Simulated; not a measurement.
# The cost of calculations on NbNH3SOF

NbNH3SOF has 8 atoms, and is taken here with a charge of +1 and with spin multiplicity 2. A run at the ωB97M-V/def2-SVP level (106 basis functions) finished in 45 s, on 4 threads of an Intel Xeon 6975P-C (Granite Rapids).

Neighbour distances include: Nb–S 2.14 Å, Nb–F 1.87 Å, Nb–O 1.88 Å, Nb–N 1.95 Å. Single points, run with an electronic-structure code. Settings: unrestricted; core potential. Each run used 4 threads of an Intel Xeon 6975P-C (Granite Rapids).

| Method | Basis | Energy (hartree) | Wall time | Notes |
| --- | --- | --- | --- | --- |
| ωB97M-V | def2-SVP (106 functions) | −686.15719 | 45 s | also forces |
| ωB97X-V | def2-TZVPD (230 functions) | −686.59466 | 32 s |  |

No ratio is drawn from the two times, since the runs differ in settings.

The ωB97M-V/def2-SVP run was launched with `dft run in.yaml --threads 4 --pin off --events-out ev --progress --plain --max-ram 10444MiB`.

Each time is the wall time of a single run on a shared host, where other jobs can slow it. The times of the program are those of a development build of December 2026. Unless noted, its times include a search for a lower state from other starts. The results hold for the settings shown, and need not be converged.
